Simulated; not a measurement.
Timings for AlHCl2F: PBE and B3LYP

AlHCl2F has 5 atoms, and is taken here as neutral and with spin multiplicity 2. A geometry optimisation at the B3LYP/def2-SVP level (73 basis functions) needed 71 s, on 2 threads of an Arm Neoverse V2. Every run below took under five minutes.

Neighbour distances at the start: Al–Cl 2.12 Å, F–H 0.93 Å. No bond of normal length joins AlCl2 and HF, which come within 2.76 Å. Geometry optimisation, run with an electronic-structure code. Settings: def2-SVP (73 functions); unrestricted. B3LYP took 71 s on 2 threads of an Arm Neoverse V2. Result: energy −1262.98494 hartree, dipole 2.15 D.

Neighbour distances at the start: Al–Cl 2.12 Å, F–H 0.93 Å. No bond of normal length joins AlCl2 and HF, which come within 2.76 Å. Geometry optimisation, computed with an electronic-structure code. Settings: def2-SVP (73 functions); unrestricted. PBE took 22 s on 2 threads of an Intel Xeon Platinum 8488C (Sapphire Rapids). Result: energy −1262.32032 hartree, dipole 4.25 D.

The B3LYP run was launched with:
    dft run input.yaml --threads 2 --pin off --max-ram 3072MiB --backend cpu --events-out ev --progress --plain --runs-dir out

Each time is the wall time of a single run on a host shared with other jobs, which makes it rough. The program was a development build of December 2026, and later builds may differ in speed. Unless noted, its times include a search for a lower state from other starts. The results hold for the settings shown, and need not be converged.
